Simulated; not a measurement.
# C5H3ClOSe at 3 levels of theory: results, times and hardware

C5H3ClOSe (SMILES O=Cc1[se]ccc1Cl) has 11 atoms, and is taken here as neutral and with spin multiplicity 1. A run at the CCSD(T)/def2-SVP level (149 basis functions) took 49 s, on 4 threads of an Arm Neoverse V1. Every run below took under a minute.

Neighbour distances include: C–Se 1.86 to 1.88 Å, C–Cl 1.74 Å, C–O 1.21 Å, C–C 1.37 to 1.46 Å. Single points, computed with an electronic-structure code. Each one ran with 4 threads of an Arm Neoverse V1.
- MP2 (def2-TZVPP, 318 functions; 20 frozen orbitals): 14 s; energy −3126.84069 hartree, correlation energy −1.47540 hartree
- CCSD(T) (def2-SVP, 149 functions; 20 frozen orbitals): 49 s; energy −3125.88110 hartree, correlation energy −1.27688 hartree

No cost ratio is given, since the runs differ in settings.

Another geometry was used too. Neighbour distances include: C–Se 1.84 to 1.87 Å, C–Cl 1.70 Å, C–O 1.20 Å, C–C 1.36 to 1.45 Å. Single point, run with an electronic-structure code. Settings: def2-SVP (149 functions); no search from other starts. r²SCAN-D4 took 2.4 s on 4 threads of an Arm Neoverse V1. Result: energy −3128.47159 hartree.

The CCSD(T)/def2-SVP run was launched with `dft run input.yaml --threads 4 --pin off --max-ram 7830MiB --events-out events.jsonl --progress --plain --runs-dir runs`.

Times are wall-clock times, each measured once on a host shared with other jobs, which makes it rough. The times of the program are those of a development build of December 2026. Unless noted, its times include a search for a lower state from other starts. The results hold for the settings shown, and need not be converged.
